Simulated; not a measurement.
HfCo3 at 2 levels of theory: results, times and hardware

The system is a crystal of composition HfCo3. A relaxation of cell and atoms at the r²SCAN level (4 atoms, 12×12×12 k mesh) finished in 4.8 min, on 1 thread of a virtual AMD Turin (Zen 5). Every run below took under five minutes.

Starting cell: 4 atoms, space group Pm-3m, edges of 3.725 Å, angles of 90°, 12.93 Å³ per atom. Relaxations of cell and atoms, run with an electronic-structure code. Further output: populations. Settings: a 12×12×12 k mesh; spin-polarised.

Method  Basis        Relaxed volume (Å³/atom)  Gap (eV)  Net moment (μB)  Wall time  Hardware
PBE     PAW, 420 eV  12.97                     none      2.75             1.7 min    1 thread, Intel Xeon 6975P-C (Granite Rapids)
r²SCAN  PAW, 500 eV  12.71                     none      2.82             4.8 min    1 thread, virtual AMD Turin (Zen 5)

No ratio is drawn from the two times, since the runs differ in hardware and settings.

The r²SCAN run was launched with:
    dft run input.yaml --threads 1 --pin off --max-ram 3072MiB --backend cpu --events-out ev --progress --plain --runs-dir out

Each time is the wall time of a single run on a shared host, where other jobs can slow it. The times of the program are those of a development build of December 2026. With spin, its times can include a search for a lower state. Some runs may not have reached the lowest state. Results belong to these settings; their convergence is not shown here.
